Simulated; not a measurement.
# SiNO at 12 levels of theory: results, times and hardware

SiNO has 3 atoms, and is taken here with a charge of +1 and with spin multiplicity 5, which need not be its ground state. A run at the CCSD(T)/def2-QZVPP level (184 basis functions) took 67 s, on 4 threads of an Arm Neoverse V1.

Neighbour distances: Si–O 1.71 Å, N–O 1.29 Å. Single points, run with an electronic-structure code. Settings: unrestricted.

| Method | Basis | Energy (hartree) | Correlation energy (hartree) | Wall time | Hardware | Notes |
| --- | --- | --- | --- | --- | --- | --- |
| PBE | cc-pVDZ (46 functions) | −418.60037 | – | 3.7 s | 1 thread, Arm Neoverse V1 |  |
| B97M-V | cc-pVDZ (46 functions) | −418.76577 | – | 14 s | 1 thread, Arm Neoverse V1 |  |
| r²SCAN | cc-pVDZ (46 functions) | −418.79687 | – | 6.0 s | 1 thread, Arm Neoverse V1 | also forces |
| HF | cc-pVDZ (46 functions) | −417.74806 | – | 0.99 s | 1 thread, Arm Neoverse V1 |  |
| B3LYP | cc-pVDZ (46 functions) | −418.88607 | – | 1.7 s | 1 thread, Arm Neoverse V1 |  |
| ωB97M-V | cc-pVDZ (46 functions) | −418.81317 | – | 9.5 s | 1 thread, Arm Neoverse V1 | also forces |
| ωB97X-V | cc-pVDZ (46 functions) | −418.76759 | – | 7.0 s | 1 thread, Arm Neoverse V1 |  |
| B2PLYP | cc-pVDZ (46 functions) | −418.64027 | – | 3.9 s | 1 thread, Arm Neoverse V1 | 7 frozen orbitals |
| MP2 | STO-3G (19 functions) | −412.90095 | −0.08621 | 0.63 s | 1 thread, Arm Neoverse V1 | 7 frozen orbitals |
| RPA@PBE | cc-pVDZ (46 functions) | −418.26214 | −0.56909 | 6.0 s | 1 thread, Arm Neoverse V1 | 7 frozen orbitals |
| CCSD(T) | cc-pVDZ (46 functions) | −418.10449 | −0.35642 | 13 s | 1 thread, Arm Neoverse V1 | 7 frozen orbitals; also forces |
| CCSD(T) | def2-TZVPP (104 functions) | −418.24477 | −0.44153 | 24 s | 1 × NVIDIA H100 + 2 threads, AMD EPYC 7R13 (Zen 3) | 7 frozen orbitals |
| CCSD(T) | def2-QZVPP (184 functions) | −418.28936 | −0.47179 | 67 s | 4 threads, Arm Neoverse V1 | 7 frozen orbitals |
| CCSDT(Q) | cc-pVDZ (46 functions) | −418.10851 | −0.36044 | 60 s | 1 thread, Arm Neoverse V1 | 7 frozen orbitals |

No ratio to PBE/cc-pVDZ is drawn for the higher levels, because of different hardware or settings or searches for a lower state. ⟨S²⟩ of the unrestricted determinant reaches 6.26, against 6.00 for a pure spin state. CCSDT(Q)/cc-pVDZ lies 4.02 millihartree below CCSD(T)/cc-pVDZ. The T1 diagnostic reaches 0.063, so coupled cluster is less dependable here than usual. A busy host probably lengthened the run of CCSD(T)/def2-TZVPP.

The CCSD(T)/def2-QZVPP run was launched with `dft run in.yaml --threads 4 --pin off --events-out ev --progress --plain --max-ram 9574MiB`.

Each time is the wall time of a single run on a shared host, where other jobs can slow it. Other jobs may have used the GPU too. The times of the program are those of a development build of December 2026. Unless noted, its times include a search for a lower state from other starts. The results hold for the settings shown, and need not be converged.
